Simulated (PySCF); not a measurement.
Timings for C2HNSZn: ωB97X and HSE06

C2HNSZn has 6 atoms, and is taken here with a charge of +2 and with spin multiplicity 1. A run at the HSE06/ma-def2-SVP level (116 basis functions) finished in 9.2 s in PySCF, on 1 thread of an Arm Neoverse V1.

Neighbour distances include: Zn–S 2.49 Å, Zn–N 2.13 Å, Zn–C 2.45 Å, C–S 1.64 Å. Single points, computed with PySCF 2.14.0 (with in-house routines). Settings: density fitting. Each one ran with 1 thread of an Arm Neoverse V1.

Method        Basis                        Energy (hartree)  HOMO–LUMO gap (eV)  Wall time
HSE06         ma-def2-SVP (116 functions)  −2307.32858       4.04                9.2 s
ωB97X-D3(BJ)  def2-TZVP (184 functions)    −2308.39031       9.10                8.8 s

No ratio is drawn from the two times, since the runs differ in settings.

Times are wall-clock times, each measured once on a shared host, where other jobs can slow it. Results belong to these settings; their convergence is not shown here.
